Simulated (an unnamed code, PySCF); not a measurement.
# What r²SCAN and CCSD(T) cost for C5H4ClNO

C5H4ClNO (SMILES N=Cc1ccc(Cl)o1) has 12 atoms, and is taken here as neutral and with spin multiplicity 1. A run at the CCSD(T)/def2-SVP level (136 basis functions) finished in 26 s in the unnamed code, on 4 threads of an Arm Neoverse V1.

Neighbour distances include: C–Cl 1.70 Å, C–O 1.34 to 1.37 Å, C–N 1.28 Å, C–C 1.37 to 1.45 Å. Single points, computed with the unnamed code. Hardware for each run: 4 threads of an Arm Neoverse V1.
- MP2 (def2-TZVPP, 315 functions; 12 frozen orbitals): 11 s; energy −781.96227 hartree, correlation energy −1.40359 hartree
- CCSD(T) (def2-SVP, 136 functions; 12 frozen orbitals): 26 s; energy −781.24397 hartree, correlation energy −1.21339 hartree

No ratio is drawn from the two times, since the runs differ in settings.

Another geometry was used too. Neighbour distances include: C–Cl 1.70 Å, C–O 1.34 to 1.36 Å, C–N 1.26 Å, C–C 1.37 to 1.45 Å. TDDFT calculation with polarisability, computed with PySCF 2.14.0 (with in-house routines). Settings: def2-SVPD (202 functions); density fitting; PBE0 (6 singlets and 2 triplets). Result: lowest singlet excitation 4.48 eV, HOMO–LUMO gap 5.26 eV.

Another geometry was used too. Neighbour distances include: C–Cl 1.70 Å, C–O 1.33 to 1.36 Å, C–N 1.26 Å, C–C 1.37 to 1.44 Å. Single point, run with the unnamed code. Settings: def2-SVP (136 functions); no search from other starts. r²SCAN-D4 took 1.9 s on 4 threads of an Arm Neoverse V1. Result: energy −782.48009 hartree.

The CCSD(T)/def2-SVP run was launched with `dft run input.yaml --threads 4 --pin off --max-ram 7830MiB --events-out events.jsonl --progress --plain --runs-dir runs`.

Times are wall-clock times, each measured once on a shared host, where other jobs can slow it. The times of the unnamed code are those of a development build of December 2026. Unless noted, its times include a search for a lower state from other starts. The results hold for the settings shown, and need not be converged.
